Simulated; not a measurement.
C14H30O4 at 3 levels of theory: results, times and hardware

C14H30O4 has 48 atoms, and is taken here with a charge of −1 and with spin multiplicity 2. A run at the PBE0-D4/def2-TZVP level (738 basis functions) needed 8.1 s, on one NVIDIA H100 GPU and 2 threads of an AMD EPYC 7R13 (Zen 3).

Neighbour distances: C–O 1.40 to 1.43 Å, C–C 1.53 to 1.54 Å, C–H 1.11 to 1.12 Å. Single points, run with an electronic-structure code. Settings: def2-TZVP (738 functions); unrestricted; no search from other starts; density fitting. Hardware for each run: one NVIDIA H100 GPU and 2 threads of an AMD EPYC 7R13 (Zen 3).

Method   Energy (hartree)  Wall time  Notes
PBE-D4   −851.61316        7.0 s      started from an earlier run
LC-ωPBE  −852.12267        11 s       started from an earlier run
PBE0-D4  −851.68844        8.1 s

No ratio to PBE-D4 is drawn for LC-ωPBE or PBE0-D4, because of different settings or a start from an earlier run. The highest filled level lies above zero in at least one run, where the extra charge is then held only by the finite basis.

The PBE0-D4 run was launched with:
    dft run in.yaml --threads 2 --pin off --events-out ev --progress --plain --max-ram 22528MiB --backend cuda --devices 0, --max-vram 18GiB

Times are wall-clock times, each measured once on a shared host, where other jobs can slow it. Other jobs may have used the GPU too. The times of the program are those of a development build of December 2026. Results belong to these settings; their convergence is not shown here.
